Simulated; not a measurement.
# What HF and r²SCAN cost for BSi2HCl

BSi2HCl (SMILES [Si]=B[SiH]Cl) has 5 atoms, and is taken here as neutral and with spin multiplicity 2. A run at the r²SCAN-D4/def2-SVP level (73 basis functions) needed 6.0 s, on 1 thread of an Intel Xeon Platinum 8259CL (Cascade Lake).

Neighbour distances: Si–Cl 2.10 Å, B–Si 1.82 to 1.85 Å, Si–H 1.47 Å. Single points, computed with an electronic-structure code. Settings: unrestricted. Each run used 1 thread of an Intel Xeon Platinum 8259CL (Cascade Lake).
- r²SCAN-D4 (def2-SVP, 73 functions; no search from other starts): 6.0 s; energy −1064.09027 hartree
- HF (STO-3G, 33 functions): 3.6 s; energy −1050.59854 hartree

No ratio is drawn from the two times, since the runs differ in settings. ⟨S²⟩ of the unrestricted determinant reaches 1.43, against 0.75 for a pure spin state.

The r²SCAN-D4/def2-SVP run was launched with `dft run input.yaml --threads 1 --pin off --max-ram 2610MiB --events-out events.jsonl --progress --plain --runs-dir runs`.

Times are wall-clock times, each measured once on a host shared with other jobs, which makes it rough. The program was a development build of December 2026, and later builds may differ in speed. Unless noted, its times include a search for a lower state from other starts. The results hold for the settings shown, and need not be converged.
